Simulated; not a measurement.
# How long does r²SCAN take for InSi2H3OF2?

InSi2H3OF2 has 9 atoms, and is taken here as neutral and with spin multiplicity 1. A run at the r²SCAN-D4/def2-SVP level (119 basis functions) finished in 1.8 s, on 2 threads of an Intel Xeon Platinum 8375C (Ice Lake). Every run below took under ten seconds.

Neighbour distances include: In–Si 3.16 Å, In–F 2.24 Å, In–O 2.56 Å, Si–F 1.63 Å. No bond of normal length joins SiH3F and InSiOF, which come within 2.77 Å. Single points, computed with an electronic-structure code. Hardware for each run: 2 threads of an Intel Xeon Platinum 8375C (Ice Lake).

| Method | Basis | Energy (hartree) | HOMO–LUMO gap (eV) | Wall time | Notes |
| --- | --- | --- | --- | --- | --- |
| r²SCAN-D4 | def2-SVP (119 functions) | −1045.44617 | 3.62 | 1.8 s | no search from other starts; core potential |
| HF | STO-3G (63 functions) | −6525.67117 | – | 0.64 s |  |

No ratio is drawn from the two times, since the runs differ in settings.

The r²SCAN-D4/def2-SVP run was launched with `dft run input.yaml --threads 2 --pin off --max-ram 4350MiB --events-out events.jsonl --progress --plain --runs-dir runs`.

Times are wall-clock times, each measured once on a host shared with other jobs, which makes it rough. The program was a development build of December 2026, and later builds may differ in speed. Unless noted, its times include a search for a lower state from other starts. The results hold for the settings shown, and need not be converged.
